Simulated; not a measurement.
# GeSi2HF at 2 levels of theory: results, times and hardware

GeSi2HF (SMILES [F][GeH]=[Si]=[Si]) has 5 atoms, and is taken here as neutral and with spin multiplicity 3, which need not be its ground state. A run at the r²SCAN-D4/def2-SVP level (87 basis functions) finished in 2.4 s, on 2 threads of an Intel Xeon Platinum 8375C (Ice Lake). Every run below took under ten seconds.

Neighbour distances: Ge–Si 2.53 Å, Ge–F 1.91 Å, Si–Si 2.21 Å, Ge–H 1.83 Å. Single points, run with an electronic-structure code. Settings: unrestricted. Each run used 2 threads of an Intel Xeon Platinum 8375C (Ice Lake).

| Method | Basis | Energy (hartree) | Wall time | Notes |
| --- | --- | --- | --- | --- |
| r²SCAN-D4 | def2-SVP (87 functions) | −2755.69325 | 2.4 s | no search from other starts |
| HF | STO-3G (42 functions) | −2721.33682 | 2.0 s |  |

No cost ratio is given, since the runs differ in settings.

The r²SCAN-D4/def2-SVP run was launched with `dft run input.yaml --threads 2 --pin off --max-ram 4350MiB --events-out events.jsonl --progress --plain --runs-dir runs`.

Times are wall-clock times, each measured once on a host shared with other jobs, which makes it rough. The times of the program are those of a development build of December 2026. Unless noted, its times include a search for a lower state from other starts. The results hold for the settings shown, and need not be converged.
